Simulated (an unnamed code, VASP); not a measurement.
SiO2: results and run times by method

The system is a crystal of composition SiO2. A run at the G₀W₀@PBEsol level (9 atoms, 2×2×2 k mesh) finished in 9.1 s in the unnamed code, on one NVIDIA H100 GPU and 2 threads of an AMD EPYC 7R13 (Zen 3).

Cell: 9 atoms, space group R32, edges of 5.284 Å, angles of 97.6°, 15.92 Å³ per atom. Single points, computed with the unnamed code. Settings: no spin polarisation.

Method       Basis        k mesh  Gap (eV)  Pressure (GPa)  Largest force (eV/Å)  Wall time  Hardware                                            Notes
PBE          PAW, 420 eV  2×2×2   5.72      4.1             0.419                 0.62 s     4 threads, Arm Neoverse V1                          also forces and stress
r²SCAN       PAW, 500 eV  5×5×5   6.36      0.0             0.097                 27 s       4 threads, Arm Neoverse V1                          also forces, stress, bands on a path and fields on a grid
HSE06        PAW, 420 eV  4×4×4   7.48      −0.1            0.130                 47 s       1 × NVIDIA H100 + 2 threads, AMD EPYC 7R13 (Zen 3)  also forces, stress and bands on a path
PBE0         PAW, 420 eV  4×4×4   8.24      −0.2            0.125                 34 s       1 × NVIDIA H100 + 2 threads, AMD EPYC 7R13 (Zen 3)  also forces, stress and bands on a path
G₀W₀@PBEsol  PAW, 420 eV  2×2×2   8.70      –               –                     9.1 s      1 × NVIDIA H100 + 2 threads, AMD EPYC 7R13 (Zen 3)  277 empty bands; screening to 90 eV; contour deformation

No ratio to PBE is drawn for the higher levels, since the runs differ in hardware or settings. The 8.70 eV of G₀W₀@PBEsol is a quasiparticle gap; its starting point has 5.74 eV.

The starting cell is the same as above. Relaxations of cell and atoms, computed with VASP 6.6.1. Settings: plane waves to 600 eV with PAW (O, Si); a 4×4×4 k mesh; no spin polarisation.

Method  Relaxed volume (Å³/atom)  Gap (eV)  Hardware
LDA     15.75                     5.59      1 MPI rank, AMD EPYC (Zen 5)
r²SCAN  15.92                     6.37      4 MPI ranks, Intel Xeon Platinum 8259CL (Cascade Lake)

The cell relaxes to 15.92 Å³ per atom with r²SCAN, against 15.75 with LDA.

The r²SCAN (VASP) run was launched with:
    mpirun -np 4 vasp_std > vasp.out

Each time is the wall time of a single run on a host shared with other jobs, which makes it rough. Other jobs may have used the GPU too. The times of the unnamed code are those of a development build of December 2026. Gaps are read on the k mesh, which can miss the band edges. Results belong to these settings; their convergence is not shown here.
